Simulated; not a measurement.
What PBE and r²SCAN cost for Mg2CrIn3S8

The system is a crystal of composition Mg2CrIn3S8. A run at the r²SCAN level (14 atoms, 5×5×5 k mesh) took 4.9 min, on 1 thread of an Arm Neoverse V1. Every run below took under ten minutes.

Cell: 14 atoms, space group R-3m, edges of 7.566 Å, angles of 60.3°, 22.02 Å³ per atom. Single points with forces, stress, populations, fields on a grid and field gradients, run with an electronic-structure code. Settings: a 5×5×5 k mesh; spin-polarised. Each one ran with 1 thread of an Arm Neoverse V1.

Method  Basis        Gap (eV)  Pressure (GPa)  Largest force (eV/Å)  Net moment (μB)  Wall time  Notes
PBE+U   PAW, 420 eV  1.22      0.4             0.187                 3.00             4.2 min    U = 2.5 eV on Cr
r²SCAN  PAW, 500 eV  1.63      −1.5            0.178                 3.00             4.9 min

No ratio is drawn from the two times, since the runs differ in settings.

The r²SCAN run was launched with:
    dft run input.yaml --threads 1 --pin off --max-ram 3072MiB --backend cpu --events-out ev --progress --plain --runs-dir out

Times are wall-clock times, each measured once on a host shared with other jobs, which makes it rough. The program was a development build of December 2026, and later builds may differ in speed. With spin, its times can include a search for a lower state. Gaps are read on the k mesh, which can miss the band edges. The results hold for the settings shown, and need not be converged.
